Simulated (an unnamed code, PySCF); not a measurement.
# What CCSD(T) cost for C2H6FGeN

C2H6FGeN (SMILES C[N](C)[Ge][F]) has 11 atoms, and is taken here as neutral and with spin multiplicity 1. A run at the CCSD(T)/def2-TZVPP level (256 basis functions) finished in 88 s in the unnamed code, on 4 threads of an Intel Xeon 6975P-C (Granite Rapids).

Neighbour distances: Ge–F 1.77 Å, Ge–N 1.82 Å, C–N 1.44 Å, C–H 1.09 to 1.10 Å. Single points, computed with the unnamed code. Hardware for each run: 4 threads of an Intel Xeon 6975P-C (Granite Rapids).

| Method | Basis | Energy (hartree) | Correlation energy (hartree) | HOMO–LUMO gap (eV) | Dipole (D) | Wall time | Notes |
| --- | --- | --- | --- | --- | --- | --- | --- |
| BLYP-D4 | def2-TZVPP (256 functions) | −2311.58262 | – | 3.57 | – | 1.9 s |  |
| revPBE-D4 | def2-TZVPP (256 functions) | −2311.35990 | – | 3.63 | – | 1.9 s |  |
| B97M-V | def2-TZVPP (256 functions) | −2311.13243 | – | 3.98 | – | 5.5 s |  |
| r²SCAN-D4 | def2-TZVPP (256 functions) | −2311.43889 | – | 3.91 | 2.71 | 3.6 s | also forces |
| HSE06-D4 | def2-TZVPP (256 functions) | −2311.04287 | – | 4.78 | – | 2.8 s |  |
| PBE0-D4 | def2-TZVPP (256 functions) | −2311.05450 | – | 5.55 | – | 2.7 s |  |
| r²SCAN0-D4 | def2-TZVPP (256 functions) | −2311.38845 | – | 5.75 | – | 3.6 s |  |
| PBE-QIDH | def2-TZVPP (256 functions) | −2310.68660 | – | – | – | 5.0 s | 13 frozen orbitals |
| MP2 | def2-QZVPP (497 functions) | −2310.05108 | −1.37487 | – | – | 21 s | 13 frozen orbitals |
| RPA@PBE | def2-TZVPP (256 functions) | −2310.20308 | −1.65560 | – | – | 4.4 s | 13 frozen orbitals |
| CCSD(T) | def2-TZVPP (256 functions) | −2309.73851 | −1.11583 | – | – | 88 s | 13 frozen orbitals |

At the same numerical settings on the same kind of machine, PBE-QIDH/def2-TZVPP took about 2.6 times as long as BLYP-D4/def2-TZVPP, RPA@PBE/def2-TZVPP about 2.3 times and CCSD(T)/def2-TZVPP about 46 times. No ratio to BLYP-D4/def2-TZVPP is drawn for r²SCAN-D4/def2-TZVPP or MP2/def2-QZVPP, since the runs differ in settings.

Neighbour distances: Ge–F 1.77 Å, Ge–N 1.82 Å, C–N 1.44 Å, C–H 1.09 to 1.10 Å. Single points, computed with PySCF 2.14.0. Hardware for each run: 1 thread of an Arm Neoverse V1.

| Method | Basis | Energy (hartree) | Correlation energy (hartree) | HOMO–LUMO gap (eV) | Dipole (D) | Notes |
| --- | --- | --- | --- | --- | --- | --- |
| PBE | aug-cc-pVDZ (182 functions) | −2310.88138 | – | 3.55 | 2.75 | also forces |
| HF | def2-SVP (118 functions) | −2308.07915 | – | 11.62 | 2.65 | also forces |
| PBE0 | def2-SVP (118 functions) | −2310.50998 | – | 5.61 | 2.63 | also forces |
| CCSD(T) | def2-SVP (118 functions) | −2308.99686 | −0.91770 | – | – | 13 frozen orbitals |

The CCSD(T)/def2-TZVPP run was launched with `dft run in.yaml --threads 4 --pin off --events-out ev --progress --plain --max-ram 10444MiB`.

Each time is the wall time of a single run on a host shared with other jobs, which makes it rough. The unnamed code was a development build of December 2026, and later builds may differ in speed. Unless noted, its times include a search for a lower state from other starts. The results hold for the settings shown, and need not be converged.
